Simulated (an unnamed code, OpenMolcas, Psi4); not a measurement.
# What CCSD(T) cost for SnH3I

SnH3I (SMILES [SnH3][I]) has 5 atoms, and is taken here as neutral and with spin multiplicity 1. A run at the CCSD(T)/def2-TZVPP level (142 basis functions) finished in 21 s in the unnamed code, on 4 threads of an Arm Neoverse V1.

Neighbour distances: Sn–I 2.68 Å, Sn–H 1.70 Å. Single points, run with the unnamed code. Settings: core potential. Hardware for each run: 4 threads of an Arm Neoverse V1.

| Method | Basis | Energy (hartree) | Correlation energy (hartree) | HOMO–LUMO gap (eV) | Dipole (D) | Wall time | Notes |
| --- | --- | --- | --- | --- | --- | --- | --- |
| LDA | def2-TZVPP (142 functions) | −513.04446 | – | 4.13 | – | 0.55 s |  |
| revPBE-D4 | def2-TZVPP (142 functions) | −513.92556 | – | 4.29 | – | 0.80 s |  |
| B97M-V | def2-TZVPP (142 functions) | −513.82218 | – | 4.85 | – | 3.3 s |  |
| r²SCAN-D4 | def2-TZVPP (142 functions) | −514.02809 | – | 4.80 | 1.94 | 2.3 s | also forces |
| HSE06-D4 | def2-TZVPP (142 functions) | −513.84788 | – | 5.42 | – | 1.4 s |  |
| PBE0-D4 | def2-TZVPP (142 functions) | −513.85180 | – | 6.17 | – | 1.1 s |  |
| r²SCANh-D4 | def2-TZVPP (142 functions) | −514.00726 | – | 5.49 | – | 2.1 s |  |
| B2PLYP | def2-TZVPP (142 functions) | −513.45018 | – | – | – | 2.2 s | 8 frozen orbitals |
| MP2 | def2-QZVPP (254 functions) | −513.00511 | −1.21487 | – | – | 4.3 s | 8 frozen orbitals |
| RPA@PBE | def2-TZVPP (142 functions) | −512.87830 | −1.12457 | – | – | 2.3 s | 8 frozen orbitals |
| CCSD(T) | def2-TZVPP (142 functions) | −512.61719 | −0.83045 | – | – | 21 s | 8 frozen orbitals |

On like hardware and at like settings, B2PLYP/def2-TZVPP took about 0.67 times as long as B97M-V/def2-TZVPP, RPA@PBE/def2-TZVPP about 0.68 times and CCSD(T)/def2-TZVPP about 6.4 times. A ratio under one can come from fewer iterations or a quieter host. No ratio to B97M-V/def2-TZVPP is drawn for MP2/def2-QZVPP, since the runs differ in settings.

Another geometry was used too. Neighbour distances: Sn–I 2.65 Å, Sn–H 1.67 Å. Single points, computed with OpenMolcas 26.06. Hardware for each run: 1 thread of an Intel Xeon Platinum 8259CL (Cascade Lake).

| Method | Basis | Energy (hartree) | Correlation energy (hartree) | HOMO–LUMO gap (eV) | Dipole (D) | Notes |
| --- | --- | --- | --- | --- | --- | --- |
| BP86 | 3-21G (68 functions) | −12891.69003 | – | 4.63 | 2.32 | also forces |
| TPSS | def2-TZVP (118 functions) | −513.63910 | – | 4.67 | 1.76 | core potential; also forces |
| HF | 3-21G (68 functions) | −12885.32580 | – | 11.89 | 3.05 | also forces |
| TPSSh | 3-21G (68 functions) | −12890.01242 | – | 5.60 | 2.45 | also forces |
| CISD | def2-SVP (67 functions) | −512.00557 | −0.24090 | – | – | 8 frozen orbitals; core potential |

Neighbour distances: Sn–I 2.68 Å, Sn–H 1.70 Å. Single points, computed with Psi4 1.11. Settings: density fitting; core potential. Hardware for each run: 2 threads of an AMD EPYC 7R43 (Zen 3).

| Method | Basis | Energy (hartree) | Correlation energy (hartree) | HOMO–LUMO gap (eV) | Dipole (D) | Notes |
| --- | --- | --- | --- | --- | --- | --- |
| PBE-D4 | def2-TZVPP (142 functions) | −513.81058 | – | 4.25 | 1.82 |  |
| r²SCAN-D4 | def2-TZVPP (142 functions) | −514.02802 | – | 4.80 | 1.94 |  |
| B3LYP-D4 | def2-TZVPP (142 functions) | −514.01203 | – | 5.67 | 1.91 |  |
| MP2 | def2-QZVPP (254 functions) | −513.00478 | −1.21464 | – | – | 8 frozen orbitals; density fitting for correlation |
| CCSD(T) | def2-TZVPP (142 functions) | −512.61718 | −0.83051 | – | – | 8 frozen orbitals; density fitting for correlation |

No ratio to PBE-D4/def2-TZVPP is drawn for the higher levels, since the runs differ in settings.

Neighbour distances at the start: Sn–I 2.72 Å, Sn–H 1.72 Å. Geometry optimisations, computed with the unnamed code. Settings: def2-TZVP (118 functions); core potential.

| Method | Energy (hartree) | Dipole (D) | Wall time | Hardware |
| --- | --- | --- | --- | --- |
| r²SCAN-D4 | −514.02728 | 1.96 | 27 s | 1 thread, Arm Neoverse V1 |
| PBE0-D4 | −513.85126 | 1.95 | 6.0 s | 4 threads, Arm Neoverse V1 |

No cost ratio is given, since the runs differ in hardware and settings.

The CCSD(T)/def2-TZVPP (unnamed code) run was launched with `dft run in.yaml --threads 4 --pin off --events-out ev --progress --plain --max-ram 10444MiB`.

Times are wall-clock times, each measured once on a host shared with other jobs, which makes it rough. The unnamed code was a development build of December 2026, and later builds may differ in speed. Unless noted, its times include a search for a lower state from other starts. Results belong to these settings; their convergence is not shown here.
